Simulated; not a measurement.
How long does CCSD(T) take for C3H7GaSi?

C3H7GaSi has 12 atoms, and is taken here as neutral and with spin multiplicity 1. A run at the CCSD(T)/def2-TZVPP level (281 basis functions) needed 4.3 min, on 4 threads of an Arm Neoverse V2. Every run below took under five minutes.

Neighbour distances include: Si–C 1.84 to 1.87 Å, C–C 1.33 to 1.49 Å, Ga–H 1.69 Å, Si–H 1.48 Å. No bond of normal length joins C3H6Si and GaH, which come within 2.59 Å. Single points, run with an electronic-structure code. Each one ran with 4 threads of an Arm Neoverse V2.

Method     Basis                       Energy (hartree)  Correlation energy (hartree)  HOMO–LUMO gap (eV)  Dipole (D)  Wall time  Notes
PBE-D4     def2-TZVPP (281 functions)  −2332.22765       –                             2.36                2.00        3.2 s      also forces
r²SCAN-D4  def2-TZVPP (281 functions)  −2332.70778       –                             2.71                2.19        6.5 s      also forces
PBE0-D4    def2-TZVPP (281 functions)  −2332.30465       –                             4.09                –           4.1 s
ωB97M-V    def2-TZVPP (281 functions)  −2332.62947       –                             7.97                2.01        15 s       also forces
ωB97X-V    def2-TZVPP (281 functions)  −2332.55515       –                             8.21                –           10 s
B2PLYP     def2-TZVPP (281 functions)  −2332.21673       –                             –                   –           8.0 s      17 frozen orbitals
MP2        def2-QZVPP (540 functions)  −2330.97245       −1.12734                      –                   –           42 s       17 frozen orbitals
CCSD(T)    def2-TZVPP (281 functions)  −2330.71353       −0.92259                      –                   –           4.3 min    17 frozen orbitals

With matching settings and hardware, r²SCAN-D4/def2-TZVPP took about 2.1 times as long as PBE-D4/def2-TZVPP, and ωB97M-V/def2-TZVPP about 4.8 times. No ratio to PBE-D4/def2-TZVPP is drawn for the other higher levels, since the runs differ in settings.

The CCSD(T)/def2-TZVPP run was launched with:
    dft run in.yaml --threads 4 --pin off --events-out ev --progress --plain --max-ram 10444MiB

Each time is the wall time of a single run on a host shared with other jobs, which makes it rough. The program was a development build of December 2026, and later builds may differ in speed. Unless noted, its times include a search for a lower state from other starts. The results hold for the settings shown, and need not be converged.
